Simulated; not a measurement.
# C5H6N2O at 2 levels of theory: results, times and hardware

C5H6N2O (SMILES CC(=O)N=CCC#N) has 14 atoms, and is taken here as neutral and with spin multiplicity 1. A run at the r²SCAN-D4/def2-SVP level (142 basis functions) took 6.3 s, on 2 threads of an Intel Xeon at 2.5 GHz (Skylake/Cascade Lake). Every run below took under ten seconds.

Neighbour distances: C–O 1.21 Å, C–N 1.14 to 1.37 Å, C–C 1.44 to 1.51 Å, C–H 1.09 Å. Single points, run with an electronic-structure code. Hardware for each run: 2 threads of an Intel Xeon at 2.5 GHz (Skylake/Cascade Lake).

| Method | Basis | Energy (hartree) | HOMO–LUMO gap (eV) | Wall time | Notes |
| --- | --- | --- | --- | --- | --- |
| r²SCAN-D4 | def2-SVP (142 functions) | −378.33408 | 3.90 | 6.3 s | no search from other starts |
| HF | STO-3G (46 functions) | −371.75760 | – | 1.1 s |  |

No ratio is drawn from the two times, since the runs differ in settings.

The r²SCAN-D4/def2-SVP run was launched with `dft run input.yaml --threads 2 --pin off --max-ram 5220MiB --events-out events.jsonl --progress --plain --runs-dir runs`.

Each time is the wall time of a single run on a shared host, where other jobs can slow it. The program was a development build of December 2026, and later builds may differ in speed. Unless noted, its times include a search for a lower state from other starts. Results belong to these settings; their convergence is not shown here.
